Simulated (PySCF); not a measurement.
# Timings for C6H9F3: B97-D, PBE0 and more

C6H9F3 (SMILES C=C(C)CCC(F)(F)F) has 18 atoms, and is taken here as neutral and with spin multiplicity 1. An NMR calculation at the PBE0/pcSseg-1 level (198 basis functions) took 45 s in PySCF, on 1 thread of an Intel Xeon Platinum 8488C (Sapphire Rapids). Every run below took under five minutes.

Neighbour distances: C–F 1.34 Å, C–C 1.32 to 1.53 Å, C–H 1.08 to 1.09 Å. NMR calculations, run with PySCF 2.14.0 (with in-house routines). Settings: density fitting. Each one ran with 1 thread of an Intel Xeon Platinum 8488C (Sapphire Rapids).
- B97-D (pcSseg-1, 198 functions): 29 s; mean C shielding 98.1 ppm, mean H shielding 29.09 ppm, HOMO–LUMO gap 5.61 eV
- BHandHLYP (ANO-RCC-VDZP, 171 functions; also field gradients): 69 s; mean C shielding 108.4 ppm, mean H shielding 29.23 ppm, HOMO–LUMO gap 9.11 eV
- PBE0 (pcSseg-1, 198 functions; also field gradients): 45 s; mean C shielding 102.2 ppm, mean H shielding 28.94 ppm, HOMO–LUMO gap 7.74 eV

No ratio to B97-D/pcSseg-1 is drawn for BHandHLYP/ANO-RCC-VDZP or PBE0/pcSseg-1, since the runs differ in settings.

Times are wall-clock times, each measured once on a shared host, where other jobs can slow it. The results hold for the settings shown, and need not be converged.
